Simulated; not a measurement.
# Be8O8: results and run times by method

Be8O8 has 16 atoms, and is taken here as neutral and with spin multiplicity 1. A run at the PBE0-D4/def2-TZVP level (400 basis functions) needed 11 s, on 4 threads of an Intel Xeon Platinum 8259CL (Cascade Lake). Every run below took under a minute.

Neighbour distances: Be–O 1.44 Å. Single points, computed with an electronic-structure code. Settings: def2-TZVP (400 functions); no search from other starts. Hardware for each run: 4 threads of an Intel Xeon Platinum 8259CL (Cascade Lake).

| Method | Energy (hartree) | HOMO–LUMO gap (eV) | Wall time | Notes |
| --- | --- | --- | --- | --- |
| PBE-D4 | −720.21441 | 5.18 | 6.0 s | started from an earlier run |
| r²SCAN-D4 | −720.73376 | 5.99 | 9.0 s | started from an earlier run |
| PBE0-D4 | −720.23742 | 7.38 | 11 s |  |

No ratio to PBE-D4 is drawn for r²SCAN-D4 or PBE0-D4, because of different settings or a start from an earlier run.

The PBE0-D4 run was launched with `dft run in.yaml --threads 4 --pin off --events-out ev --progress --plain --max-ram 6963MiB`.

Each time is the wall time of a single run on a host shared with other jobs, which makes it rough. The program was a development build of December 2026, and later builds may differ in speed. Results belong to these settings; their convergence is not shown here.
